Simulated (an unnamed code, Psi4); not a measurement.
ZnF2 at 7 levels of theory: results, times and hardware

ZnF2 has 3 atoms, and is taken here with a charge of −1 and with spin multiplicity 2. A run at the CCSD(T)/def2-TZVPD level (131 basis functions) needed 9.0 s in the unnamed code, on 4 threads of an Arm Neoverse V2, building on an earlier run.

Neighbour distances: Zn–F 1.74 Å. Single points, run with the unnamed code. Settings: def2-TZVPD (131 functions); unrestricted. Each run used 4 threads of an Arm Neoverse V2.

Method     Energy (hartree)  Correlation energy (hartree)  Wall time  Notes
PBE-D4     −1978.79527       –                             1.6 s      no search from other starts; started from an earlier run
r²SCAN-D4  −1979.14925       –                             3.4 s      no search from other starts; started from an earlier run
PBE0-D4    −1978.80260       –                             12 s
CCSD(T)    −1977.74841       −0.93368                      9.0 s      11 frozen orbitals; no search from other starts; started from an earlier run

No ratio to PBE-D4 is drawn for r²SCAN-D4, PBE0-D4 or CCSD(T), because of different settings or a start from an earlier run. The highest filled level lies above zero in at least one run, where the extra charge is then held only by the finite basis.

Another geometry was used too. Neighbour distances: Zn–F 1.66 Å. Single points, computed with Psi4 1.11. Settings: unrestricted.

Method  Basis                     Energy (hartree)  Correlation energy (hartree)  Hardware                                               Notes
HF      def2-SVPD (80 functions)  −1976.32102       –                             1 thread, Intel Xeon Platinum 8488C (Sapphire Rapids)  also forces
B3LYP   6-31G* (69 functions)     −1978.82303       –                             1 thread, Intel Xeon 6975P-C (Granite Rapids)          Cartesian functions; also forces
MP2     def2-SVPD (80 functions)  −1977.11503       −0.79401                      1 thread, Intel Xeon Platinum 8488C (Sapphire Rapids)  7 frozen orbitals

No ratio to HF/def2-SVPD is drawn for B3LYP/6-31G* or MP2/def2-SVPD, since the runs differ in hardware or settings. The highest filled level lies above zero in at least one run, where the extra charge is then held only by the finite basis.

The CCSD(T)/def2-TZVPD run was launched with:
    dft run in.yaml --threads 4 --pin off --events-out ev --progress --plain --max-ram 3916MiB

Each time is the wall time of a single run on a host shared with other jobs, which makes it rough. The unnamed code was a development build of December 2026, and later builds may differ in speed. Unless noted, its times include a search for a lower state from other starts. The results hold for the settings shown, and need not be converged.
